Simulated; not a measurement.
# What PBE and r²SCAN cost for Mg3Ti

The system is a crystal of composition Mg3Ti. A relaxation of cell and atoms at the r²SCAN level (4 atoms, 10×10×10 k mesh) finished in 42 s, on 1 thread of a virtual AMD Turin (Zen 5). Every run below took under a minute.

Starting cell: 4 atoms, space group Pm-3m, edges of 4.377 Å, angles of 90°, 20.97 Å³ per atom. Relaxations of cell and atoms, run with an electronic-structure code. Settings: a 10×10×10 k mesh; no spin polarisation.
- PBE (plane waves to 420 eV with PAW): 12 s on 1 thread of an Intel Xeon 6975P-C (Granite Rapids); relaxed volume 20.62 Å³/atom, no gap
- r²SCAN (plane waves to 500 eV with PAW): 42 s on 1 thread of a virtual AMD Turin (Zen 5); relaxed volume 20.41 Å³/atom, no gap

No ratio is drawn from the two times, since the runs differ in hardware and settings.

The r²SCAN run was launched with `dft run input.yaml --threads 1 --pin off --max-ram 3072MiB --backend cpu --events-out ev --progress --plain --runs-dir out`.

Times are wall-clock times, each measured once on a host shared with other jobs, which makes it rough. The program was a development build of December 2026, and later builds may differ in speed. The results hold for the settings shown, and need not be converged.
